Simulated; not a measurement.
# HfZr4Ge3 at 2 levels of theory: results, times and hardware

The system is a crystal of composition HfZr4Ge3. A run at the r²SCAN level (16 atoms, 6×6×6 k mesh) finished in 2.2 min, on 1 thread of an Intel Xeon Platinum 8488C (Sapphire Rapids). Every run below took under ten minutes.

Starting cell: 16 atoms, space group P-31m, edges of 8.058, 8.058 and 5.655 Å, angles of 90°, 90° and 120°, 19.87 Å³ per atom. Relaxation of cell and atoms, computed with an electronic-structure code. Settings: plane waves to 420 eV with PAW; a 6×6×6 k mesh; no spin polarisation. PBE took 5.3 min on 1 thread of an Intel Xeon Platinum 8488C (Sapphire Rapids). Result: relaxed volume 19.83 Å³/atom, no gap.

Another cell: 16 atoms, space group P-31m, edges of 8.071, 8.071 and 5.625 Å, angles of 90°, 90° and 120°, 19.83 Å³ per atom. Single point with forces and stress, computed with an electronic-structure code. Settings: plane waves to 500 eV with PAW; a 6×6×6 k mesh; no spin polarisation. r²SCAN took 2.2 min on 1 thread of an Intel Xeon Platinum 8488C (Sapphire Rapids). Result: no gap, pressure −1.1 GPa, largest force 0.078 eV/Å.

The r²SCAN run was launched with `dft run input.yaml --threads 1 --pin off --max-ram 2560MiB --backend cpu --events-out ev --progress --plain --runs-dir out`.

Times are wall-clock times, each measured once on a shared host, where other jobs can slow it. The program was a development build of December 2026, and later builds may differ in speed. Results belong to these settings; their convergence is not shown here.
